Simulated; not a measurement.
# Timings for Si2PF: PBE0 and CCSD(T)

Si2PF (SMILES F[Si]1=[Si]=P1) has 4 atoms, and is taken here as neutral and with spin multiplicity 1. A run at the CCSD(T)/def2-TZVPP level (157 basis functions) took 10 s, on 1 thread of an Intel Xeon 6975P-C (Granite Rapids). Every run below took under a minute.

Neighbour distances: Si–P 2.09 to 2.32 Å, Si–Si 2.23 Å, Si–F 1.61 Å. Single points, run with an electronic-structure code. Each run used 1 thread of an Intel Xeon 6975P-C (Granite Rapids).
- PBE0 (def2-TZVPD, 169 functions; also forces): 3.9 s; energy −1019.79805 hartree, HOMO–LUMO gap 3.73 eV, dipole 0.70 D
- CCSD(T) (def2-TZVPP, 157 functions; 16 frozen orbitals): 10 s; energy −1018.76000 hartree, correlation energy −0.65072 hartree

No cost ratio is given, since the runs differ in settings.

The CCSD(T)/def2-TZVPP run was launched with `dft run input.yaml --threads 1 --pin off --max-ram 2610MiB --events-out events.jsonl --progress --plain --runs-dir runs`.

Times are wall-clock times, each measured once on a host shared with other jobs, which makes it rough. The program was a development build of December 2026, and later builds may differ in speed. Unless noted, its times include a search for a lower state from other starts. The results hold for the settings shown, and need not be converged.
